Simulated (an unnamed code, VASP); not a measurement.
# What r²SCAN cost for MgTl2O4

The system is a crystal of composition MgTl2O4. A relaxation of cell and atoms at the r²SCAN+rVV10 level (7 atoms, 4×4×6 k mesh) finished in 1.8 h in VASP, with 1 MPI rank on an Intel Xeon.

Starting cell: 7 atoms, space group P-42m, edges of 5.169, 5.169 and 4.354 Å, angles of 90°, 16.61 Å³ per atom. Relaxation of cell and atoms, computed with VASP 6.6.1. Settings: plane waves to 660 eV with PAW (Mg, O, Tl_d); a 4×4×6 k mesh; no spin polarisation. r²SCAN+rVV10 took 1.8 h with 1 MPI rank on an Intel Xeon. Result: relaxed volume 15.77 Å³/atom, gap 0.48 eV.

The time of r²SCAN+rVV10 includes a first relaxation with PBE, which took 8.0 min.

Starting cell: 7 atoms, space group P-42m, edges of 4.709, 4.709 and 4.858 Å, angles of 90°, 15.39 Å³ per atom. Relaxation of cell and atoms, computed with the unnamed code. Further output: fields on a grid. Settings: plane waves to 420 eV with PAW; a 4×4×4 k mesh; no spin polarisation; PBEsol. Result: relaxed volume 16.61 Å³/atom, gap 0.36 eV.

Each step of the r²SCAN+rVV10 run was launched with `mpirun -np 1 vasp_std > vasp.out`.

Times are wall-clock times, each measured once on a host shared with other jobs, which makes it rough. Gaps are read on the k mesh, which can miss the band edges. The results hold for the settings shown, and need not be converged.
